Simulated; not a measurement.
# How long does RPA@PBE take for Si43H56?

Si43H56 has 99 atoms, and is taken here as neutral and with spin multiplicity 1. A run at the RPA@PBE/def2-SVP level (1054 basis functions) needed 19 s, on one NVIDIA H100 GPU and 11 threads of an AMD EPYC 7R13 (Zen 3), building on an earlier run. Every run below took under a minute.

Neighbour distances: Si–Si 2.35 to 2.36 Å, Si–H 1.50 to 1.51 Å. Single points, computed with an electronic-structure code. Settings: no search from other starts. Hardware for each run: one NVIDIA H100 GPU and 11 threads of an AMD EPYC 7R13 (Zen 3).

| Method | Basis | Energy (hartree) | Correlation energy (hartree) | HOMO–LUMO gap (eV) | Dipole (D) | Wall time | Notes |
| --- | --- | --- | --- | --- | --- | --- | --- |
| PBE-D4 | def2-SVP (1054 functions) | −12472.35653 | – | 3.56 | – | 8.0 s | density fitting; started from an earlier run |
| r²SCAN-D4 | def2-SVP (1054 functions) | −12477.58891 | – | 3.88 | – | 8.5 s | density fitting; started from an earlier run |
| HF | 6-31G (671 functions) | −12454.87390 | – | 10.03 | – | 8.5 s | density fitting |
| B3LYP-D4 | 6-31G (671 functions) | −12481.87289 | – | 5.26 | – | 8.0 s | density fitting |
| PBE0-D4 | def2-SVP (1054 functions) | −12473.63381 | – | 5.09 | 0.06 | 18 s | density fitting; started from an earlier run; also forces |
| MP2 | def2-SVP (1054 functions) | −12457.35399 | −4.24502 | – | – | 23 s | 215 frozen orbitals; started from an earlier run |
| RPA@PBE | def2-SVP (1054 functions) | −12460.49471 | −7.89097 | – | – | 19 s | 215 frozen orbitals; started from an earlier run |

No ratio to PBE-D4/def2-SVP is drawn for the higher levels, because of different settings or a start from an earlier run.

The RPA@PBE/def2-SVP run was launched with `dft run in.yaml --threads 11 --pin off --events-out ev --progress --plain --max-ram 174080MiB --backend cuda --devices 0, --max-vram 75GiB`.

Each time is the wall time of a single run on a host shared with other jobs, which makes it rough. The program was a development build of December 2026, and later builds may differ in speed. Results belong to these settings; their convergence is not shown here.
